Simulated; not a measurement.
Consider AmAs.

Input file:

```
crystal:
  lattice:
    - [0.0, 2.9767362799, 2.9767362799]
    - [2.9767362799, 0.0, 2.9767362799]
    - [2.9767362799, 2.9767362799, 0.0]
  atoms:
    - { symbol: Am, position: [0.5, 0.5, 0.5], spin: 0.5, spin_axis: [0.0, 0.0, 1.0] }
    - { symbol: As, position: [0.0, 0.0, 0.0] }
basis:
  ecutwfc: 420
  ecutrho_ratio: 4
kpoints:
  mp_grid: { grid: [4, 4, 4] }
hamiltonian:
  xc: pbe
  hubbard: { sites: [{ species: Am, l: f, u_eff: 4.0 }] }
scf:
  occupations: { method: gaussian, width: 0.05 }
output:
  forces: true
  stress: true
  eigenvalues: true
  populations: true
  hubbard: { sites: [{ species: Am, l: f }] }
magnetization:
  noncollinear: true
  spin_orbit: true
```

Space group Fm-3m; started from the rocksalt prototype; the SCF solution may not be the lowest one; Hubbard U of 4 eV on Am f only.

The calculation used an electronic-structure code, DFT PBE+U, spin-orbit coupling, plane waves, PAW.

### What will maps of the valence pseudo-density and electron localisation function show?

Am–As (2.98 Å): the density is about 0.27 e/Å³ at the midpoint; the ELF peaks at about 0.70 in the valence shell of As, 1.0 Å from its nucleus, and drops to about 0.20 between the two atoms; no localised pair shows between them.

### Does the calculation give a band gap?

It is metallic: bands cross the Fermi level.

[The picture that belongs here is missing.]

Computed valence pseudo-density and electron localisation function on the (101) plane of the calculation cell, in this order. 

In a PAW calculation such maps are meaningful between the atoms, not at the nuclei.

Timing: the PBE+U single point with spin-orbit coupling behind this (2 atoms in its input) took 8.9 s of wall time on 4 threads (processor not recorded). The program was a development build.
